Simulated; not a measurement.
# How long does PBE0 take for B7O9?

B7O9 has 16 atoms, and is taken here with a charge of +1 and with spin multiplicity 3, which need not be its ground state. A run at the PBE0-D4/def2-SVP level (224 basis functions) finished in 20 s, on 4 threads of an Arm Neoverse V2. Every run below took under a minute.

Neighbour distances: B–O 1.21 to 1.48 Å, B–B 1.68 Å. Single points, computed with an electronic-structure code. Settings: def2-SVP (224 functions); unrestricted; no search from other starts. Hardware for each run: 4 threads of an Arm Neoverse V2.
- PBE-D4 (started from an earlier run): 25 s; energy −849.61857 hartree
- r²SCAN-D4 (started from an earlier run): 56 s; energy −850.11023 hartree
- PBE0-D4: 20 s; energy −849.59056 hartree

No ratio to PBE-D4 is drawn for r²SCAN-D4 or PBE0-D4, because of different settings or a start from an earlier run.

The PBE0-D4 run was launched with `dft run in.yaml --threads 4 --pin off --events-out ev --progress --plain --max-ram 6963MiB`.

Each time is the wall time of a single run on a shared host, where other jobs can slow it. The times of the program are those of a development build of December 2026. Results belong to these settings; their convergence is not shown here.
